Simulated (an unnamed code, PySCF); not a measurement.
The cost of calculations on AuN2H6

AuN2H6 has 9 atoms, and is taken here with a charge of +1 and with spin multiplicity 1. A run at the CCSD(T)/def2-TZVPP level (202 basis functions) needed 95 s in the unnamed code, on 4 threads of an Arm Neoverse V1, building on an earlier run.

Neighbour distances: Au–N 2.06 Å, N–H 1.03 Å. Single points, computed with the unnamed code. Settings: no search from other starts; core potential; started from an earlier run. Each run used 4 threads of an Arm Neoverse V1.

Method        Basis                       Energy (hartree)  Correlation energy (hartree)  HOMO–LUMO gap (eV)  Wall time  Notes
LDA           def2-TZVP (138 functions)   −247.61392        –                             5.50                0.60 s
PBE-D4        def2-TZVP (138 functions)   −248.64947        –                             5.40                1.1 s      also forces
B97M-V        def2-TZVP (138 functions)   −248.70436        –                             5.64                3.8 s
r²SCAN-D4     def2-TZVP (138 functions)   −248.73918        –                             6.03                1.9 s
CAM-B3LYP-D4  def2-TZVP (138 functions)   −248.64945        –                             9.83                1.3 s
PBE0-D4       def2-TZVP (138 functions)   −248.61249        –                             7.55                1.1 s
ωB97M-V       def2-TZVP (138 functions)   −248.59635        –                             11.53               4.1 s
B2PLYP        def2-TZVP (138 functions)   −248.45248        –                             –                   2.0 s      2 frozen orbitals
MP2           def2-TZVP (138 functions)   −247.96953        −0.87807                      –                   0.80 s     2 frozen orbitals
RPA@PBE       def2-TZVP (138 functions)   −248.31194        −1.26154                      –                   2.0 s      2 frozen orbitals
CCSD(T)       def2-TZVPP (202 functions)  −248.19446        −1.09715                      –                   95 s       2 frozen orbitals

No ratio to PBE-D4/def2-TZVP is drawn for the higher levels, since the runs differ in settings.

Neighbour distances: Au–N 2.06 Å, N–H 1.03 Å. Single points with forces, computed with PySCF 2.14.0. Settings: Au def2-SVP with ECP60, N def2-SVP, H def2-SVP (90 functions); density fitting; started from an earlier run. Each run used 2 threads of an Arm Neoverse V1.

Method  Energy (hartree)  HOMO–LUMO gap (eV)
BP86    −248.75209        5.67
HF      −246.95601        13.70
PBE0    −248.47131        7.77

No ratio to BP86 is drawn for PBE0, because of a start from an earlier run.

The CCSD(T)/def2-TZVPP run was launched with:
    dft run in.yaml --threads 4 --pin off --events-out ev --progress --plain --max-ram 3916MiB

Times are wall-clock times, each measured once on a shared host, where other jobs can slow it. The unnamed code was a development build of December 2026, and later builds may differ in speed. The results hold for the settings shown, and need not be converged.
